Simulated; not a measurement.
# CH7AlCaGe at 3 levels of theory: results, times and hardware

CH7AlCaGe has 11 atoms, and is taken here as neutral and with spin multiplicity 1. A run at the CCSD(T)/def2-SVP level (123 basis functions) took 19 s, on 2 threads of an Arm Neoverse V2. Every run below took under a minute.

Neighbour distances include: Ca–Ge 2.64 Å, Al–Ge 2.64 Å, Ca–Al 2.69 Å, Al–C 1.96 Å. Single points, run with an electronic-structure code. Hardware for each run: 2 threads of an Arm Neoverse V2.

| Method | Basis | Energy (hartree) | Correlation energy (hartree) | HOMO–LUMO gap (eV) | Dipole (D) | Wall time | Notes |
| --- | --- | --- | --- | --- | --- | --- | --- |
| PBE0 | def2-TZVPD (233 functions) | −3038.76159 | – | 2.91 | 7.34 | 12 s | also forces |
| MP2 | def2-TZVPP (255 functions) | −3036.75432 | −0.75934 | – | – | 9.6 s | 20 frozen orbitals |
| CCSD(T) | def2-SVP (123 functions) | −3036.17894 | −0.66498 | – | – | 19 s | 20 frozen orbitals |

No ratio to PBE0/def2-TZVPD is drawn for MP2/def2-TZVPP or CCSD(T)/def2-SVP, since the runs differ in settings.

The CCSD(T)/def2-SVP run was launched with `dft run input.yaml --threads 2 --pin off --max-ram 4350MiB --events-out events.jsonl --progress --plain --runs-dir runs`.

Times are wall-clock times, each measured once on a host shared with other jobs, which makes it rough. The times of the program are those of a development build of December 2026. Unless noted, its times include a search for a lower state from other starts. Results belong to these settings; their convergence is not shown here.
